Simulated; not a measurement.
# What HF and r²SCAN cost for CH10AlNSi

CH10AlNSi (SMILES C[NH2+][AlH2-][SiH3]) has 14 atoms, and is taken here as neutral and with spin multiplicity 1. A run at the r²SCAN-D4/def2-SVP level (114 basis functions) finished in 1.1 s, on 2 threads of an Intel Xeon 6975P-C (Granite Rapids). Every run below took under ten seconds.

Neighbour distances include: Al–Si 2.43 Å, Al–N 2.07 Å, C–N 1.46 Å, Si–H 1.48 to 1.49 Å. Single points, run with an electronic-structure code. Each one ran with 2 threads of an Intel Xeon 6975P-C (Granite Rapids).
- r²SCAN-D4 (def2-SVP, 114 functions; no search from other starts): 1.1 s; energy −630.43841 hartree, HOMO–LUMO gap 5.59 eV
- HF (STO-3G, 38 functions): 0.12 s; energy −621.59074 hartree

No ratio is drawn from the two times, since the runs differ in settings.

The r²SCAN-D4/def2-SVP run was launched with `dft run input.yaml --threads 2 --pin off --max-ram 4350MiB --events-out events.jsonl --progress --plain --runs-dir runs`.

Times are wall-clock times, each measured once on a host shared with other jobs, which makes it rough. The program was a development build of December 2026, and later builds may differ in speed. Unless noted, its times include a search for a lower state from other starts. The results hold for the settings shown, and need not be converged.
